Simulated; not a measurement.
# Timings for CH5BrSi2: HF and r²SCAN

CH5BrSi2 (SMILES C[Si][SiH2]Br) has 9 atoms, and is taken here as neutral and with spin multiplicity 3, which need not be its ground state. A run at the r²SCAN-D4/def2-SVP level (107 basis functions) needed 10 s, on 2 threads of an AMD EPYC (Zen 3). Every run below took under a minute.

Neighbour distances include: Si–Br 2.26 Å, Si–Si 2.27 Å, Si–C 1.92 Å, Si–H 1.47 Å. Single points, computed with an electronic-structure code. Settings: unrestricted. Each one ran with 2 threads of an AMD EPYC (Zen 3).
- r²SCAN-D4 (def2-SVP, 107 functions; no search from other starts): 10 s; energy −3193.60928 hartree
- HF (STO-3G, 46 functions): 2.2 s; energy −3156.16997 hartree

No cost ratio is given, since the runs differ in settings.

The r²SCAN-D4/def2-SVP run was launched with `dft run input.yaml --threads 2 --pin off --max-ram 4350MiB --events-out events.jsonl --progress --plain --runs-dir runs`.

Times are wall-clock times, each measured once on a host shared with other jobs, which makes it rough. The program was a development build of December 2026, and later builds may differ in speed. Unless noted, its times include a search for a lower state from other starts. Results belong to these settings; their convergence is not shown here.
